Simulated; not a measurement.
# What r²SCAN and MP2 cost for C3H2BF

C3H2BF (SMILES C#CC=BF) has 7 atoms, and is taken here as neutral and with spin multiplicity 1. A run at the MP2/def2-TZVPP level (183 basis functions) finished in 12 s, on 1 thread of an AMD EPYC (Zen 3). Every run below took under a minute.

Neighbour distances: B–F 1.28 Å, C–C 1.22 to 1.42 Å, B–C 1.40 Å, C–H 1.07 to 1.10 Å. Single points, computed with an electronic-structure code. Each run used 1 thread of an AMD EPYC (Zen 3).
- PBE0 (def2-TZVPD, 206 functions; also forces): 18 s; energy −239.95391 hartree, HOMO–LUMO gap 5.05 eV, dipole 1.75 D
- MP2 (def2-TZVPP, 183 functions; 5 frozen orbitals): 12 s; energy −239.70092 hartree, correlation energy −0.78686 hartree
- CCSD(T) (def2-SVP, 80 functions; 5 frozen orbitals): 14 s; energy −239.31217 hartree, correlation energy −0.68157 hartree

No ratio to PBE0/def2-TZVPD is drawn for MP2/def2-TZVPP or CCSD(T)/def2-SVP, since the runs differ in settings.

Another geometry was used too. Neighbour distances: B–F 1.29 Å, C–C 1.20 to 1.41 Å, B–C 1.39 Å, C–H 1.05 to 1.08 Å. Single point, run with an electronic-structure code. Settings: def2-SVP (80 functions); no search from other starts. r²SCAN-D4 took 4.5 s on 1 thread of an AMD EPYC (Zen 3). Result: energy −239.81725 hartree.

The MP2/def2-TZVPP run was launched with `dft run input.yaml --threads 1 --pin off --max-ram 2610MiB --events-out events.jsonl --progress --plain --runs-dir runs`.

Each time is the wall time of a single run on a host shared with other jobs, which makes it rough. The times of the program are those of a development build of December 2026. Unless noted, its times include a search for a lower state from other starts. Results belong to these settings; their convergence is not shown here.
